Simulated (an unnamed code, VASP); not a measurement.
# Si12Br2 at 3 levels of theory: results, times and hardware

The system is a slab of composition Si12Br2. A run at the HSE06 level (14 atoms, 4×4×1 k mesh) took 11 s in the unnamed code, on one NVIDIA GB300 GPU and 8 threads of an Arm Neoverse V2.

Cell: 14 atoms, edges of 3.842, 3.842 and 31.967 Å, angles of 90°, 90° and 120°. Single points with forces, populations and analysis of states, computed with the unnamed code. Settings: a 4×4×1 k mesh; no spin polarisation. Hardware for each run: one NVIDIA GB300 GPU and 8 threads of an Arm Neoverse V2.
- r²SCAN (plane waves to 500 eV with PAW): 2.5 s; gap 0.94 eV, largest force 0.026 eV/Å
- HSE06 (plane waves to 420 eV with PAW): 11 s; gap 1.37 eV, largest force 0.086 eV/Å

No ratio is drawn from the two times, since the runs differ in settings.

The cell is the same as above. Single points with forces and stress, computed with VASP 6.6.1. Settings: no spin polarisation. Hardware for each run: 1 MPI rank on an Intel Xeon.
- PBEsol (plane waves to 400 eV with PAW (Br, Si); 6×6×1 mesh): gap 0.62 eV, largest force 0.024 eV/Å
- r²SCAN (plane waves to 440 eV with PAW (Br, Si); 4×4×1 mesh; also fields on a grid): gap 0.96 eV, largest force 0.028 eV/Å

Each step of the r²SCAN (VASP) run was launched with `mpirun -np 1 vasp_std > vasp.out`.

Times are wall-clock times, each measured once on a host shared with other jobs, which makes it rough. Other jobs may have used the GPU too. The times of the unnamed code are those of a development build of December 2026. Gaps lie between the cell's highest filled and lowest empty level on the k mesh. Results belong to these settings; their convergence is not shown here.
